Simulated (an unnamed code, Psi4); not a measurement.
# What CCSD(T) cost for CH4GeS

CH4GeS (SMILES C[S][GeH]) has 7 atoms, and is taken here as neutral and with spin multiplicity 1. A run at the CCSD(T)/def2-TZVPP level (177 basis functions) finished in 20 s in the unnamed code, on 4 threads of an Arm Neoverse V2.

Neighbour distances: Ge–S 2.19 Å, C–S 1.81 Å, Ge–H 1.59 Å, C–H 1.09 Å. Single points, run with the unnamed code. Hardware for each run: 4 threads of an Arm Neoverse V2.

| Method | Basis | Energy (hartree) | Correlation energy (hartree) | HOMO–LUMO gap (eV) | Dipole (D) | Wall time | Notes |
| --- | --- | --- | --- | --- | --- | --- | --- |
| LDA | def2-TZVPP (177 functions) | −2510.81967 | – | 2.58 | – | 0.55 s |  |
| BLYP-D4 | def2-TZVPP (177 functions) | −2515.78649 | – | 2.67 | – | 0.85 s |  |
| B97M-V | def2-TZVPP (177 functions) | −2515.24762 | – | 3.05 | – | 4.3 s |  |
| r²SCAN-D4 | def2-TZVPP (177 functions) | −2515.67543 | – | 2.98 | 1.58 | 2.2 s | also forces |
| HSE06-D4 | def2-TZVPP (177 functions) | −2515.28130 | – | 3.69 | – | 1.4 s |  |
| PBE0-D4 | def2-TZVPP (177 functions) | −2515.29088 | – | 4.45 | – | 1.2 s |  |
| ωB97X-V | def2-TZVPP (177 functions) | −2515.47000 | – | 8.67 | – | 3.2 s |  |
| B2PLYP | def2-TZVPP (177 functions) | −2515.20213 | – | – | – | 2.1 s | 15 frozen orbitals |
| MP2 | def2-QZVPP (336 functions) | −2514.05827 | −0.88102 | – | – | 7.0 s | 15 frozen orbitals |
| RPA@PBE | def2-TZVPP (177 functions) | −2514.04983 | −0.97964 | – | – | 1.8 s | 15 frozen orbitals |
| CCSD(T) | def2-TZVPP (177 functions) | −2513.77225 | −0.65014 | – | – | 20 s | 15 frozen orbitals |

At the same numerical settings on the same kind of machine, B2PLYP/def2-TZVPP took about 0.49 times as long as B97M-V/def2-TZVPP, RPA@PBE/def2-TZVPP about 0.42 times and CCSD(T)/def2-TZVPP about 4.7 times. A ratio under one can come from fewer iterations or a quieter host. No ratio to B97M-V/def2-TZVPP is drawn for MP2/def2-QZVPP, since the runs differ in settings.

Neighbour distances: Ge–S 2.19 Å, C–S 1.81 Å, Ge–H 1.59 Å, C–H 1.09 Å. Single points, computed with Psi4 1.11. Settings: density fitting. Each run used 2 threads of an Intel Xeon 6975P-C (Granite Rapids).

| Method | Basis | Energy (hartree) | Correlation energy (hartree) | HOMO–LUMO gap (eV) | Dipole (D) | Notes |
| --- | --- | --- | --- | --- | --- | --- |
| PBE-D4 | def2-TZVPP (177 functions) | −2515.20249 | – | 2.67 | 1.54 |  |
| r²SCAN-D4 | def2-TZVPP (177 functions) | −2515.67534 | – | 2.98 | 1.58 |  |
| B3LYP-D4 | def2-TZVPP (177 functions) | −2515.81804 | – | 4.08 | 1.54 |  |
| MP2 | def2-QZVPP (336 functions) | −2514.05795 | −0.88079 | – | – | 15 frozen orbitals; density fitting for correlation |
| CCSD(T) | def2-TZVPP (177 functions) | −2513.77277 | −0.65074 | – | – | 15 frozen orbitals; density fitting for correlation |

No ratio to PBE-D4/def2-TZVPP is drawn for the higher levels, since the runs differ in settings.

The CCSD(T)/def2-TZVPP (unnamed code) run was launched with `dft run in.yaml --threads 4 --pin off --events-out ev --progress --plain --max-ram 10444MiB`.

Each time is the wall time of a single run on a host shared with other jobs, which makes it rough. The unnamed code was a development build of December 2026, and later builds may differ in speed. Unless noted, its times include a search for a lower state from other starts. The results hold for the settings shown, and need not be converged.
